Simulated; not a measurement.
# LiGeH3S at 6 levels of theory: results, times and hardware

LiGeH3S has 6 atoms, and is taken here as neutral and with spin multiplicity 1. A run at the CCSD(T)/def2-TZVPP level (151 basis functions) finished in 22 s, on 2 threads of an Arm Neoverse V1. Every run below took under a minute.

Neighbour distances include: Ge–S 2.44 Å, Li–Ge 2.51 Å, Li–S 2.29 Å, Ge–H 1.64 to 1.66 Å. Single points, computed with an electronic-structure code. Settings: def2-TZVPP (151 functions). Hardware for each run: 2 threads of an Arm Neoverse V1.
- PBE-D4: 1.8 s; energy −2484.07195 hartree
- r²SCAN-D4: 3.6 s; energy −2484.53909 hartree
- B3LYP-D4: 2.3 s; energy −2484.66587 hartree
- PBE0-D4: 2.3 s; energy −2484.16157 hartree, HOMO–LUMO gap 4.99 eV
- ωB97M-V: 8.5 s; energy −2484.42553 hartree
- CCSD(T) (14 frozen orbitals): 22 s; energy −2482.68576 hartree, correlation energy −0.53876 hartree

At the same numerical settings on the same kind of machine, r²SCAN-D4 took about 2.0 times as long as PBE-D4, ωB97M-V about 4.9 times and CCSD(T) about 12 times.

The CCSD(T) run was launched with `dft run in.yaml --threads 2 --pin off --events-out ev --progress --plain --max-ram 4352MiB`.

Times are wall-clock times, each measured once on a shared host, where other jobs can slow it. The times of the program are those of a development build of December 2026. Unless noted, its times include a search for a lower state from other starts. The results hold for the settings shown, and need not be converged.
